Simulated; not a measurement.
# Timings for CH5Sb: PBE, PBE0 and more

CH5Sb has 7 atoms, and is taken here as neutral and with spin multiplicity 3, which need not be its ground state. A run at the PBE0-D4/def2-TZVP level (111 basis functions) took 2.8 s, on 4 threads of an Arm Neoverse V1. Every run below took under ten seconds.

Neighbour distances: C–Sb 2.16 Å, Sb–H 1.71 Å, C–H 1.09 Å. Single points, run with an electronic-structure code. Settings: def2-TZVP (111 functions); unrestricted; no search from other starts; core potential. Each one ran with 4 threads of an Arm Neoverse V1.
- PBE-D4 (started from an earlier run): 1.3 s; energy −281.12332 hartree
- r²SCAN-D4 (started from an earlier run): 4.7 s; energy −281.25455 hartree
- PBE0-D4: 2.8 s; energy −281.14296 hartree

No ratio to PBE-D4 is drawn for r²SCAN-D4 or PBE0-D4, because of different settings or a start from an earlier run.

The PBE0-D4 run was launched with `dft run in.yaml --threads 4 --pin off --events-out ev --progress --plain --max-ram 3916MiB`.

Times are wall-clock times, each measured once on a shared host, where other jobs can slow it. The program was a development build of December 2026, and later builds may differ in speed. Results belong to these settings; their convergence is not shown here.
